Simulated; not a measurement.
# What HF and r²SCAN cost for BSiH4O

BSiH4O has 7 atoms, and is taken here as neutral and with spin multiplicity 2. A run at the r²SCAN-D4/def2-SVP level (66 basis functions) finished in 5.4 s, on 1 thread of an AMD EPYC (Zen 3). Every run below took under ten seconds.

Neighbour distances include: Si–O 1.61 Å, B–Si 2.13 Å, B–O 1.43 Å, Si–H 1.45 Å. Single points, run with an electronic-structure code. Settings: unrestricted. Each run used 1 thread of an AMD EPYC (Zen 3).
- r²SCAN-D4 (def2-SVP, 66 functions; no search from other starts): 5.4 s; energy −391.68878 hartree
- HF (STO-3G, 23 functions): 0.42 s; energy −386.10732 hartree

No cost ratio is given, since the runs differ in settings.

The r²SCAN-D4/def2-SVP run was launched with `dft run input.yaml --threads 1 --pin off --max-ram 2610MiB --events-out events.jsonl --progress --plain --runs-dir runs`.

Times are wall-clock times, each measured once on a host shared with other jobs, which makes it rough. The times of the program are those of a development build of December 2026. Unless noted, its times include a search for a lower state from other starts. Results belong to these settings; their convergence is not shown here.
